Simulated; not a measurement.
# The cost of calculations on TeI

The system is a crystal of composition TeI. A relaxation of cell and atoms at the r²SCAN+rVV10 level (4 atoms, 6×6×6 k mesh) needed 6.8 min, on 2 threads of an Intel Xeon at 2.7 GHz. Every run below took under ten minutes.

Starting cell: 4 atoms, space group Cmcm, edges of 6.964, 6.964 and 4.064 Å, angles of 90°, 90° and 137.1°, 33.53 Å³ per atom. Relaxation of cell and atoms, computed with an electronic-structure code. Settings: plane waves to 500 eV with PAW; a 6×6×6 k mesh; no spin polarisation. r²SCAN+rVV10 took 6.8 min on 2 threads of an Intel Xeon at 2.7 GHz. Result: relaxed volume 35.64 Å³/atom, no gap.

Starting cell: 4 atoms, space group Cmcm, edges of 7.138, 7.138 and 5.202 Å, angles of 90°, 90° and 141.5°, 41.27 Å³ per atom. Relaxation of cell and atoms, run with an electronic-structure code. Settings: plane waves to 420 eV with PAW; a 6×6×4 k mesh; no spin polarisation. PBEsol took 1.7 min on 2 threads of an Intel Xeon at 2.7 GHz. Result: relaxed volume 33.53 Å³/atom, no gap.

The r²SCAN+rVV10 run was launched with `dft run input.yaml --threads 2 --pin off --max-ram 2211MiB --backend cpu --events-out ev --progress --plain --runs-dir out`.

Each time is the wall time of a single run on a shared host, where other jobs can slow it. The times of the program are those of a development build of December 2026. Results belong to these settings; their convergence is not shown here.
